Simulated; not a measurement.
# C2H8Cl2N2Si at 8 levels of theory: results, times and hardware

C2H8Cl2N2Si has 15 atoms, and is taken here with a charge of +1 and with spin multiplicity 2. A run at the CCSD(T)/def2-TZVPP level (362 basis functions) finished in 2.7 min, on one NVIDIA H100 GPU and 2 threads of an AMD EPYC 7R13 (Zen 3). Every run below took under five minutes.

Neighbour distances include: Si–Cl 2.06 Å, Si–N 1.69 Å, C–N 1.45 Å, N–H 1.01 Å. Single points, computed with an electronic-structure code. Settings: unrestricted. Each run used one NVIDIA H100 GPU and 2 threads of an AMD EPYC 7R13 (Zen 3).

| Method | Basis | Energy (hartree) | Correlation energy (hartree) | Wall time | Notes |
| --- | --- | --- | --- | --- | --- |
| PBE-D4 | def2-TZVPP (362 functions) | −1399.63405 | – | 14 s |  |
| r²SCAN-D4 | def2-TZVPP (362 functions) | −1400.19655 | – | 17 s |  |
| B3LYP-D4 | def2-TZVPP (362 functions) | −1400.45475 | – | 12 s |  |
| PBE0-D4 | def2-TZVPP (362 functions) | −1399.74184 | – | 12 s |  |
| ωB97M-V | def2-TZVPP (362 functions) | −1400.21660 | – | 17 s |  |
| B2PLYP | def2-TZVPP (362 functions) | −1399.82302 | – | 18 s | 19 frozen orbitals |
| MP2 | def2-QZVPP (678 functions) | −1398.56291 | −1.31361 | 19 s | 19 frozen orbitals |
| CCSD(T) | def2-TZVPP (362 functions) | −1398.55350 | −1.34825 | 2.7 min | 19 frozen orbitals |

No ratio to PBE-D4/def2-TZVPP is drawn for the higher levels, because of different settings or searches for a lower state.

The CCSD(T)/def2-TZVPP run was launched with `dft run in.yaml --threads 2 --pin off --events-out ev --progress --plain --max-ram 32768MiB --backend cuda --devices 0, --max-vram 18GiB`.

Times are wall-clock times, each measured once on a shared host, where other jobs can slow it. Other jobs may have used the GPU too. The times of the program are those of a development build of December 2026. Unless noted, its times include a search for a lower state from other starts. Results belong to these settings; their convergence is not shown here.
